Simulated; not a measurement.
# The cost of calculations on TlCNO

The system is a crystal of composition TlCNO. A run at the HSE06 level (8 atoms, 4×4×4 k mesh) finished in 1.8 min, on 4 threads of an Arm Neoverse V2.

Cell: 8 atoms, space group Ima2, edges of 5.633 Å, angles of 102.8°, 113.1° and 112.7°, 17.03 Å³ per atom. Single points with forces, stress and bands on a path, run with an electronic-structure code. Settings: no spin polarisation. Each run used 4 threads of an Arm Neoverse V2.

| Method | Basis | k mesh | Gap (eV) | Pressure (GPa) | Largest force (eV/Å) | Wall time | Notes |
| --- | --- | --- | --- | --- | --- | --- | --- |
| PBE | PAW, 420 eV | 6×6×6 | 2.41 | 3.9 | 0.642 | 10 s |  |
| r²SCAN | PAW, 500 eV | 6×6×6 | 2.74 | 0.9 | 0.110 | 14 s | also fields on a grid |
| HSE06 | PAW, 420 eV | 4×4×4 | 3.30 | 1.3 | 0.774 | 1.8 min |  |
| PBE0 | PAW, 420 eV | 4×4×4 | 4.00 | 1.2 | 0.802 | 1.7 min |  |

No ratio to PBE is drawn for r²SCAN, HSE06 or PBE0, since the runs differ in settings.

Starting cell: 8 atoms, space group Ima2, edges of 5.913 Å, angles of 97.8°, 115.9° and 115.3°, 19.29 Å³ per atom. Relaxation of cell and atoms, computed with an electronic-structure code. Settings: plane waves to 500 eV with PAW; a 6×6×6 k mesh; no spin polarisation. r²SCAN+rVV10 took 1.7 min on 4 threads of an Arm Neoverse V2. Result: relaxed volume 17.03 Å³/atom, gap 2.67 eV.

The HSE06 run was launched with `dft run input.yaml --threads 4 --pin off --max-ram 5529MiB --backend cpu --events-out ev --progress --plain --runs-dir out`.

Each time is the wall time of a single run on a host shared with other jobs, which makes it rough. The program was a development build of December 2026, and later builds may differ in speed. Gaps are read on the k mesh, which can miss the band edges. Results belong to these settings; their convergence is not shown here.
